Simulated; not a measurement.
# C2H5AlO: results and run times by method

C2H5AlO has 9 atoms, and is taken here as neutral and with spin multiplicity 1. A run at the CCSD(T)/def2-TZVPP level (205 basis functions) finished in 69 s, on 2 threads of an Arm Neoverse V2. Every run below took under five minutes.

Neighbour distances include: Al–O 1.94 Å, Al–C 1.88 to 1.93 Å, C–O 1.58 Å, C–C 1.53 Å. Single points, computed with an electronic-structure code. Settings: def2-TZVPP (205 functions). Each one ran with 2 threads of an Arm Neoverse V2.

| Method | Energy (hartree) | Correlation energy (hartree) | HOMO–LUMO gap (eV) | Wall time | Notes |
| --- | --- | --- | --- | --- | --- |
| PBE-D4 | −396.54640 | – | – | 2.4 s |  |
| r²SCAN-D4 | −396.75375 | – | – | 5.5 s |  |
| B3LYP-D4 | −396.89906 | – | – | 2.9 s |  |
| PBE0-D4 | −396.57579 | – | 5.51 | 3.3 s |  |
| ωB97M-V | −396.78421 | – | – | 10 s |  |
| CCSD(T) | −396.12326 | −0.71881 | – | 69 s | 8 frozen orbitals |

With matching settings and hardware, r²SCAN-D4 took about 2.3 times as long as PBE-D4, ωB97M-V about 4.2 times and CCSD(T) about 29 times.

The CCSD(T) run was launched with `dft run in.yaml --threads 2 --pin off --events-out ev --progress --plain --max-ram 4352MiB`.

Each time is the wall time of a single run on a shared host, where other jobs can slow it. The program was a development build of December 2026, and later builds may differ in speed. Unless noted, its times include a search for a lower state from other starts. The results hold for the settings shown, and need not be converged.
